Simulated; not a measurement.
# CH6ClNSSi: results and run times by method

CH6ClNSSi (SMILES NC(S)[SiH2]Cl) has 11 atoms, and is taken here as neutral and with spin multiplicity 1. A run at the CCSD(T)/def2-TZVPP level (272 basis functions) took 3.6 min, on 4 threads of an Arm Neoverse V1. Every run below took under five minutes.

Neighbour distances include: Si–Cl 2.06 Å, C–S 1.81 Å, Si–C 1.90 Å, C–N 1.45 Å. Single points, run with an electronic-structure code. Hardware for each run: 4 threads of an Arm Neoverse V1.

| Method | Basis | Energy (hartree) | Correlation energy (hartree) | HOMO–LUMO gap (eV) | Dipole (D) | Wall time | Notes |
| --- | --- | --- | --- | --- | --- | --- | --- |
| LDA | def2-TZVPP (272 functions) | −1239.61696 | – | 4.39 | – | 1.7 s |  |
| BLYP-D4 | def2-TZVPP (272 functions) | −1244.43728 | – | 4.53 | – | 2.8 s |  |
| B97M-V | def2-TZVPP (272 functions) | −1244.16713 | – | 5.17 | – | 12 s |  |
| r²SCAN-D4 | def2-TZVPP (272 functions) | −1244.33426 | – | 5.12 | 0.48 | 6.5 s | also forces |
| HSE06-D4 | def2-TZVPP (272 functions) | −1243.92840 | – | 5.99 | – | 4.8 s |  |
| PBE0-D4 | def2-TZVPP (272 functions) | −1243.95603 | – | 6.77 | – | 4.4 s |  |
| ωB97X-V | def2-TZVPP (272 functions) | −1244.27010 | – | 11.25 | – | 11 s |  |
| PBE-QIDH | def2-TZVPP (272 functions) | −1243.68149 | – | – | – | 8.0 s | 17 frozen orbitals |
| MP2 | def2-QZVPP (504 functions) | −1242.87806 | −0.95060 | – | – | 27 s | 17 frozen orbitals |
| RPA@PBE | def2-TZVPP (272 functions) | −1243.30279 | −1.47711 | – | – | 6.5 s | 17 frozen orbitals |
| CCSD(T) | def2-TZVPP (272 functions) | −1242.86970 | −0.97999 | – | – | 3.6 min | 17 frozen orbitals |

With matching settings and hardware, PBE-QIDH/def2-TZVPP took about 4.7 times as long as LDA/def2-TZVPP, RPA@PBE/def2-TZVPP about 3.8 times and CCSD(T)/def2-TZVPP about 130 times. No ratio to LDA/def2-TZVPP is drawn for r²SCAN-D4/def2-TZVPP or MP2/def2-QZVPP, since the runs differ in settings.

Each time is the wall time of a single run on a host shared with other jobs, which makes it rough. The program was a development build of December 2026, and later builds may differ in speed. Unless noted, its times include a search for a lower state from other starts. Results belong to these settings; their convergence is not shown here.
